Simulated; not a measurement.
# The cost of calculations on C2H3NSi

C2H3NSi has 7 atoms, and is taken here as neutral and with spin multiplicity 1. A run at the CCSD(T)/def2-TZVPP level (177 basis functions) needed 27 s, on 2 threads of an Arm Neoverse V2. Every run below took under a minute.

Neighbour distances include: Si–C 1.84 Å, C–N 1.20 Å, C–C 1.32 Å, Si–H 1.53 Å. Single points, computed with an electronic-structure code. Settings: def2-TZVPP (177 functions). Each run used 2 threads of an Arm Neoverse V2.
- PBE-D4: 1.4 s; energy −421.92483 hartree
- r²SCAN-D4: 3.1 s; energy −422.12430 hartree
- B3LYP-D4: 2.1 s; energy −422.26256 hartree
- PBE0-D4: 2.0 s; energy −421.94919 hartree, HOMO–LUMO gap 4.05 eV
- ωB97M-V: 6.5 s; energy −422.15834 hartree
- CCSD(T) (8 frozen orbitals): 27 s; energy −421.49746 hartree, correlation energy −0.66728 hartree

With matching settings and hardware, r²SCAN-D4 took about 2.2 times as long as PBE-D4, ωB97M-V about 4.7 times and CCSD(T) about 19 times.

The CCSD(T) run was launched with `dft run in.yaml --threads 2 --pin off --events-out ev --progress --plain --max-ram 4352MiB`.

Times are wall-clock times, each measured once on a host shared with other jobs, which makes it rough. The times of the program are those of a development build of December 2026. Unless noted, its times include a search for a lower state from other starts. The results hold for the settings shown, and need not be converged.
